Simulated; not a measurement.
# Timings for C127P: PBEsol and HSE06

The system is a supercell of composition C127P with a charge of +1 per cell. A run at the HSE06 level (128 atoms, 1×1×1 shifted k mesh) finished in 16 s, on one NVIDIA GB200 GPU and 8 threads of an Arm Neoverse V2. Every run below took under a minute.

Cell: 128 atoms, edges of 10.052 Å, angles of 60°, 5.61 Å³ per atom. Single point with forces, populations and analysis of states, run with an electronic-structure code. Settings: plane waves to 420 eV with PAW; a 1×1×1 shifted k mesh; no spin polarisation; symmetry off. HSE06 took 16 s on one NVIDIA GB200 GPU and 8 threads of an Arm Neoverse V2. Result: gap 5.62 eV, largest force 0.157 eV/Å.

Starting cell: 128 atoms, edges of 10.052 Å, angles of 60°, 5.61 Å³ per atom. Its atoms' positions may differ from those above. Relaxation of the atoms, computed with an electronic-structure code. Further output: populations. Settings: plane waves to 420 eV with PAW; a 1×1×1 shifted k mesh; no spin polarisation; symmetry off. PBEsol took 6.3 s on one NVIDIA GB200 GPU and 8 threads of an Arm Neoverse V2. Result: gap 4.26 eV.

The HSE06 run was launched with `dft run in.yaml --threads 8 --pin off --max-ram 118750MiB --runs-dir r --events-out ev --progress --plain --backend cuda --devices 0, --max-vram 170GiB`.

Times are wall-clock times, each measured once on a shared host, where other jobs can slow it. Other jobs may have used the GPU too. The times of the program are those of a development build of December 2026. Gaps lie between the cell's highest filled and lowest empty level on the k mesh. The 1×1×1 mesh is coarse, and a denser one would cost more. The results hold for the settings shown, and need not be converged.
